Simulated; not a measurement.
# The cost of calculations on SiNH3OF

SiNH3OF (SMILES N[SiH]=O.[F-]) has 7 atoms, and is taken here with a charge of −1 and with spin multiplicity 1. A run at the r²SCAN-D4/def2-SVPD level (114 basis functions) finished in 0.66 s, on 2 threads of an AMD EPYC 9R45 (Zen 5).

Neighbour distances: Si–O 1.52 Å, Si–N 1.66 Å, Si–H 1.46 Å, N–H 1.01 to 1.11 Å. No bond of normal length joins F and SiNH3O, which come within 1.38 Å. Single points, run with an electronic-structure code. Each one ran with 2 threads of an AMD EPYC 9R45 (Zen 5).
- r²SCAN-D4 (def2-SVPD, 114 functions; no search from other starts): 0.66 s; energy −520.83772 hartree
- HF (STO-3G, 27 functions): 0.08 s; energy −512.63088 hartree

No cost ratio is given, since the runs differ in settings.

The r²SCAN-D4/def2-SVPD run was launched with `dft run input.yaml --threads 2 --pin off --max-ram 4350MiB --events-out events.jsonl --progress --plain --runs-dir runs`.

Each time is the wall time of a single run on a host shared with other jobs, which makes it rough. The program was a development build of December 2026, and later builds may differ in speed. Unless noted, its times include a search for a lower state from other starts. Results belong to these settings; their convergence is not shown here.
